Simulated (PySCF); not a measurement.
# C5H8N2O2 at 3 levels of theory: results, times and hardware

C5H8N2O2 (SMILES CC(C)Oc1ncno1) has 17 atoms, and is taken here as neutral and with spin multiplicity 1. A TDDFT calculation at the PBE0/def2-SVPD level (250 basis functions) took 69 s in PySCF, on 1 thread of an Arm Neoverse V2. Every run below took under five minutes.

Neighbour distances include: N–O 1.37 Å, C–O 1.30 to 1.45 Å, C–N 1.29 to 1.36 Å, C–C 1.52 Å. TDDFT calculations with polarisability, run with PySCF 2.14.0 (with in-house routines). Settings: density fitting. Hardware for each run: 1 thread of an Arm Neoverse V2.

| Method | Basis | Lowest singlet excitation (eV) | HOMO–LUMO gap (eV) | Wall time | Notes |
| --- | --- | --- | --- | --- | --- |
| OLYP | def2-SVPD (250 functions) | 5.88 | 5.23 | 41 s | 1 singlet and 2 triplets |
| revPBE | 6-31G (97 functions) | 5.68 | 5.19 | 28 s | 3 singlets and 5 triplets |
| PBE0 | def2-SVPD (250 functions) | 6.46 | 7.45 | 69 s | 6 singlets and 2 triplets; also fields on a grid |

No ratio to OLYP/def2-SVPD is drawn for PBE0/def2-SVPD, since the runs differ in settings.

Each time is the wall time of a single run on a shared host, where other jobs can slow it. The results hold for the settings shown, and need not be converged.
